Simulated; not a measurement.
# CH4NSi at 6 levels of theory: results, times and hardware

CH4NSi has 7 atoms, and is taken here as neutral and with spin multiplicity 2. A run at the CCSD(T)/def2-TZVPP level (160 basis functions) finished in 85 s, on 2 threads of an Arm Neoverse V1. Every run below took under five minutes.

Neighbour distances include: Si–N 1.80 Å, C–N 1.31 Å, Si–H 1.49 to 1.50 Å, N–H 1.01 Å. Single points, run with an electronic-structure code. Settings: def2-TZVPP (160 functions); unrestricted. Each one ran with 2 threads of an Arm Neoverse V1.

| Method | Energy (hartree) | Correlation energy (hartree) | Wall time | Notes |
| --- | --- | --- | --- | --- |
| PBE-D4 | −384.41254 | – | 3.2 s |  |
| r²SCAN-D4 | −384.59499 | – | 9.5 s |  |
| B3LYP-D4 | −384.71099 | – | 4.6 s |  |
| PBE0-D4 | −384.44153 | – | 4.6 s |  |
| ωB97M-V | −384.60810 | – | 14 s |  |
| CCSD(T) | −384.03047 | −0.50980 | 85 s | 7 frozen orbitals |

No ratio to PBE-D4 is drawn for the higher levels, because of different settings or searches for a lower state. ⟨S²⟩ of the unrestricted determinant reaches 0.92, against 0.75 for a pure spin state.

The CCSD(T) run was launched with `dft run in.yaml --threads 2 --pin off --events-out ev --progress --plain --max-ram 4352MiB`.

Each time is the wall time of a single run on a host shared with other jobs, which makes it rough. The program was a development build of December 2026, and later builds may differ in speed. Unless noted, its times include a search for a lower state from other starts. The results hold for the settings shown, and need not be converged.
